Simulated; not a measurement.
# The cost of calculations on HfSn3S8

The system is a crystal of composition HfSn3S8. A run at the r²SCAN level (12 atoms, 12×12×1 k mesh) finished in 1.8 min, on 4 threads of an Arm Neoverse V2. Every run below took under five minutes.

Cell: 12 atoms, space group P-3m1, edges of 3.690, 3.690 and 27.274 Å, angles of 90°, 90° and 120°, 26.80 Å³ per atom. Single points with forces and stress, computed with an electronic-structure code. Settings: no spin polarisation. Hardware for each run: 4 threads of an Arm Neoverse V2.
- PBE (plane waves to 420 eV with PAW; 6×6×1 mesh): 3.0 s; gap 1.21 eV, pressure 0.0 GPa, largest force 0.009 eV/Å
- r²SCAN (plane waves to 500 eV with PAW; 12×12×1 mesh; also bands on a path, DOS, populations and fields on a grid): 1.8 min; gap 1.53 eV, pressure −1.7 GPa, largest force 0.270 eV/Å

No cost ratio is given, since the runs differ in settings.

The r²SCAN run was launched with `dft run input.yaml --threads 4 --pin off --max-ram 8192MiB --backend cpu --events-out ev --progress --plain --runs-dir out`.

Times are wall-clock times, each measured once on a host shared with other jobs, which makes it rough. The program was a development build of December 2026, and later builds may differ in speed. Gaps are read on the k mesh, which can miss the band edges. The results hold for the settings shown, and need not be converged.
